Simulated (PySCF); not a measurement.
# C8H9NSi at 2 levels of theory: results, times and hardware

C8H9NSi (SMILES Cc1ccc(C#N)cc1[SiH3]) has 19 atoms, and is taken here as neutral and with spin multiplicity 1. An NMR calculation at the PBE0/pcSseg-1 level (222 basis functions) finished in 37 s in PySCF, on 1 thread of an Arm Neoverse V1.

Neighbour distances include: Si–C 1.89 Å, C–N 1.15 Å, C–C 1.38 to 1.50 Å, Si–H 1.46 to 1.47 Å. NMR calculation, run with PySCF 2.14.0 (with in-house routines). Settings: pcSseg-1 (222 functions); density fitting. PBE0 took 37 s on 1 thread of an Arm Neoverse V1. Result: mean C shielding 64.3 ppm, mean H shielding 26.71 ppm, HOMO–LUMO gap 6.01 eV.

Another geometry was used too. Neighbour distances include: Si–C 1.88 Å, C–N 1.15 Å, C–C 1.39 to 1.50 Å, Si–H 1.45 Å. NMR calculation, run with PySCF 2.14.0 (with in-house routines). Settings: pcSseg-1 (222 functions); density fitting. OLYP took 41 s on 1 thread of an Arm Neoverse V1. Result: mean C shielding 65.5 ppm, mean H shielding 26.84 ppm, HOMO–LUMO gap 4.22 eV.

Each time is the wall time of a single run on a shared host, where other jobs can slow it. The results hold for the settings shown, and need not be converged.
